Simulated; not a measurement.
# What r²SCAN and CCSD(T) cost for CH3BCl2Ge

CH3BCl2Ge has 8 atoms, and is taken here as neutral and with spin multiplicity 1. A run at the CCSD(T)/def2-SVP level (111 basis functions) needed 11 s, on 2 threads of an Intel Xeon Platinum 8259CL (Cascade Lake). Every run below took under a minute.

Neighbour distances include: Ge–Cl 2.52 Å, Ge–C 2.01 Å, B–Ge 2.49 Å, B–Cl 2.01 Å. Single points, computed with an electronic-structure code. Hardware for each run: 2 threads of an Intel Xeon Platinum 8259CL (Cascade Lake).
- MP2 (def2-TZVPP, 236 functions; 21 frozen orbitals): 9.3 s; energy −3059.65918 hartree, correlation energy −0.89689 hartree
- CCSD(T) (def2-SVP, 111 functions; 21 frozen orbitals): 11 s; energy −3058.89028 hartree, correlation energy −0.77436 hartree

No cost ratio is given, since the runs differ in settings.

Another geometry was used too. Neighbour distances include: Ge–Cl 2.42 Å, Ge–C 2.04 Å, B–Ge 2.47 Å, B–Cl 1.92 Å. Single point, run with an electronic-structure code. Settings: def2-SVP (111 functions); no search from other starts. r²SCAN-D4 took 2.1 s on 2 threads of an Intel Xeon Platinum 8259CL (Cascade Lake). Result: energy −3061.52565 hartree, HOMO–LUMO gap 3.65 eV.

The CCSD(T)/def2-SVP run was launched with `dft run input.yaml --threads 2 --pin off --max-ram 4350MiB --events-out events.jsonl --progress --plain --runs-dir runs`.

Each time is the wall time of a single run on a shared host, where other jobs can slow it. The times of the program are those of a development build of December 2026. Unless noted, its times include a search for a lower state from other starts. Results belong to these settings; their convergence is not shown here.
